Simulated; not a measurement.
# How long does CCSD(T) take for C2H4ClFSi?

C2H4ClFSi (SMILES FC1(Cl)C[SiH2]1) has 9 atoms, and is taken here as neutral and with spin multiplicity 1. A run at the CCSD(T)/def2-TZVPP level (233 basis functions) took 87 s, on 4 threads of an Arm Neoverse V2.

Neighbour distances include: C–Cl 1.76 Å, Si–C 1.87 Å, C–F 1.36 Å, C–C 1.52 Å. Single points, computed with an electronic-structure code. Each run used 4 threads of an Arm Neoverse V2.

| Method | Basis | Energy (hartree) | Correlation energy (hartree) | HOMO–LUMO gap (eV) | Dipole (D) | Wall time | Notes |
| --- | --- | --- | --- | --- | --- | --- | --- |
| BLYP-D4 | def2-TZVPP (233 functions) | −928.15932 | – | 4.65 | – | 1.6 s |  |
| revPBE-D4 | def2-TZVPP (233 functions) | −928.01926 | – | 4.69 | – | 1.6 s |  |
| B97M-V | def2-TZVPP (233 functions) | −927.96828 | – | 5.13 | – | 6.5 s |  |
| r²SCAN-D4 | def2-TZVPP (233 functions) | −928.05320 | – | 5.15 | 2.41 | 3.9 s | also forces |
| BHLYP-D4 | def2-TZVPP (233 functions) | −928.11301 | – | 8.71 | – | 2.3 s |  |
| HSE06-D4 | def2-TZVPP (233 functions) | −927.71644 | – | 5.97 | – | 2.4 s |  |
| PBE0-D4 | def2-TZVPP (233 functions) | −927.73967 | – | 6.74 | – | 2.3 s |  |
| PBE-QIDH | def2-TZVPP (233 functions) | −927.53706 | – | – | – | 4.0 s | 13 frozen orbitals |
| MP2 | def2-QZVPP (431 functions) | −926.95687 | −0.96378 | – | – | 14 s | 13 frozen orbitals |
| RPA@PBE | def2-TZVPP (233 functions) | −927.34700 | −1.44734 | – | – | 3.7 s | 13 frozen orbitals |
| CCSD(T) | def2-TZVPP (233 functions) | −926.93411 | −0.97062 | – | – | 87 s | 13 frozen orbitals |

With matching settings and hardware, PBE-QIDH/def2-TZVPP took about 2.5 times as long as BLYP-D4/def2-TZVPP, RPA@PBE/def2-TZVPP about 2.3 times and CCSD(T)/def2-TZVPP about 54 times. No ratio to BLYP-D4/def2-TZVPP is drawn for r²SCAN-D4/def2-TZVPP or MP2/def2-QZVPP, since the runs differ in settings.

The CCSD(T)/def2-TZVPP run was launched with `dft run in.yaml --threads 4 --pin off --events-out ev --progress --plain --max-ram 10444MiB`.

Each time is the wall time of a single run on a shared host, where other jobs can slow it. The program was a development build of December 2026, and later builds may differ in speed. Unless noted, its times include a search for a lower state from other starts. The results hold for the settings shown, and need not be converged.
